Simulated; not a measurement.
Timings for CuSnSiH: HF and r²SCAN

CuSnSiH (SMILES [Cu][SiH]=[Sn]) has 4 atoms, and is taken here as neutral and with spin multiplicity 1. A run at the r²SCAN-D4/def2-SVP level (80 basis functions) needed 4.2 s, on 1 thread of an Arm Neoverse V1. Every run below took under ten seconds.

Neighbour distances: Sn–Si 2.42 Å, Cu–Si 2.25 Å, Si–H 1.49 Å. Single points, run with an electronic-structure code. Hardware for each run: 1 thread of an Arm Neoverse V1.

Method     Basis                    Energy (hartree)  Wall time  Notes
r²SCAN-D4  def2-SVP (80 functions)  −2144.58364       4.2 s      no search from other starts; core potential
HF         STO-3G (55 functions)    −7869.69169       9.6 s

No cost ratio is given, since the runs differ in settings.

The r²SCAN-D4/def2-SVP run was launched with:
    dft run input.yaml --threads 1 --pin off --max-ram 2610MiB --events-out events.jsonl --progress --plain --runs-dir runs

Each time is the wall time of a single run on a shared host, where other jobs can slow it. The program was a development build of December 2026, and later builds may differ in speed. Unless noted, its times include a search for a lower state from other starts. The results hold for the settings shown, and need not be converged.
